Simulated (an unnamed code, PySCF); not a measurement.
Timings for TiI4: B3LYP

TiI4 (SMILES [I][Ti]([I])([I])[I]) has 5 atoms, and is taken here as neutral and with spin multiplicity 3, which need not be its ground state. A run at the B3LYP-D4/def2-TZVP level (245 basis functions) finished in 20 min in PySCF, on 2 threads of an Intel Xeon Platinum 8259CL (Cascade Lake).

Neighbour distances: Ti–I 2.55 Å. Single point, run with PySCF 2.14.0. Settings: def2-TZVP (245 functions); unrestricted; density fitting; core potential. B3LYP-D4 took 20 min on 2 threads of an Intel Xeon Platinum 8259CL (Cascade Lake). Result: energy −2040.88120 hartree.

Another geometry was used too. Neighbour distances: Ti–I 2.53 Å. Single point with forces, computed with the unnamed code. Settings: def2-mTZVPP (177 functions); restricted open-shell; density fitting; core potential; LDA. Result: energy −2036.40445 hartree.

The B3LYP-D4/def2-TZVP run was launched with:
    python input.py

Times are wall-clock times, each measured once on a shared host, where other jobs can slow it. The unnamed code was a development build of December 2026. The results hold for the settings shown, and need not be converged.
